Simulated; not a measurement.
# How long does HSE06 take for CaTlCl3?

The system is a crystal of composition CaTlCl3. A run at the HSE06 level (5 atoms, 4×4×4 k mesh) finished in 1.8 min, on 4 threads of an Arm Neoverse V2. Every run below took under five minutes.

Cell: 5 atoms, space group R3m, edges of 5.389 Å, angles of 91°, 91° and 89°, 31.28 Å³ per atom. Single points with forces and stress, computed with an electronic-structure code. Settings: no spin polarisation.

| Method | Basis | k mesh | Gap (eV) | Pressure (GPa) | Largest force (eV/Å) | Wall time | Hardware | Notes |
| --- | --- | --- | --- | --- | --- | --- | --- | --- |
| PBE | PAW, 420 eV | 6×6×6 | 4.46 | 0.8 | 0.022 | 10 s | 4 threads, Arm Neoverse V2 | also bands on a path and fields on a grid |
| r²SCAN | PAW, 500 eV | 4×4×4 | 4.95 | 0.0 | 0.004 | 15 s | 4 threads, Intel Xeon at 2.5 GHz (Skylake/Cascade Lake) | also fields on a grid |
| HF | PAW, 420 eV | 4×4×4 | 11.39 | 3.7 | 0.397 | 2.5 min | 4 threads, Arm Neoverse V2 | also bands on a path |
| HSE06 | PAW, 420 eV | 4×4×4 | 5.59 | 0.6 | 0.017 | 1.8 min | 4 threads, Arm Neoverse V2 | also bands on a path |
| PBE0 | PAW, 420 eV | 4×4×4 | 6.31 | 0.5 | 0.014 | 1.9 min | 4 threads, Arm Neoverse V2 | also bands on a path |

With matching settings and hardware, PBE0 took about 0.77 times as long as HF. A ratio under one can come from fewer iterations or a quieter host.

Starting cell: 5 atoms, space group R3m, edges of 5.455, 5.455 and 5.457 Å, angles of 91.1°, 91.1° and 88.8°, 32.46 Å³ per atom. Relaxations of cell and atoms, computed with an electronic-structure code. Settings: a 4×4×4 k mesh; no spin polarisation. Hardware for each run: 4 threads of an Arm Neoverse V2.

| Method | Basis | Relaxed volume (Å³/atom) | Gap (eV) | Wall time | Notes |
| --- | --- | --- | --- | --- | --- |
| LDA | PAW, 420 eV | 28.79 | 4.31 | 10 s |  |
| r²SCAN | PAW, 500 eV | 31.28 | 4.95 | 24 s | also fields on a grid |

No cost ratio is given, since the runs differ in settings.

The HSE06 run was launched with `dft run input.yaml --threads 4 --pin off --max-ram 5529MiB --backend cpu --events-out ev --progress --plain --runs-dir out`.

Times are wall-clock times, each measured once on a host shared with other jobs, which makes it rough. The program was a development build of December 2026, and later builds may differ in speed. Gaps are read on the k mesh, which can miss the band edges. Results belong to these settings; their convergence is not shown here.
